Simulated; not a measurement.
# The cost of calculations on NbCoO4

The system is a crystal of composition NbCoO4. A run at the r²SCAN level (12 atoms, 8×8×8 k mesh) took 3.1 min, on 1 thread of an AMD EPYC 9R45 (Zen 5). Every run below took under five minutes.

Cell: 12 atoms, space group I4_1/amd, edges of 5.587 Å, angles of 109.1°, 109.1° and 110.2°, 11.19 Å³ per atom. Single points with forces, stress and populations, computed with an electronic-structure code. Settings: an 8×8×8 k mesh; spin-polarised. Each one ran with 1 thread of an AMD EPYC 9R45 (Zen 5).

| Method | Basis | Gap (eV) | Pressure (GPa) | Net moment (μB) | Wall time | Notes |
| --- | --- | --- | --- | --- | --- | --- |
| PBE | PAW, 420 eV | none | 0.0 | 4.93 | 87 s | also bands on a path, DOS and fields on a grid |
| r²SCAN | PAW, 500 eV | none | −1.4 | 7.94 | 3.1 min |  |

No ratio is drawn from the two times, since the runs differ in settings.

The r²SCAN run was launched with `dft run input.yaml --threads 1 --pin off --max-ram 2560MiB --backend cpu --events-out ev --progress --plain --runs-dir out`.

Each time is the wall time of a single run on a host shared with other jobs, which makes it rough. The program was a development build of December 2026, and later builds may differ in speed. With spin, its times can include a search for a lower state. Some runs may not have reached the lowest state. Results belong to these settings; their convergence is not shown here.
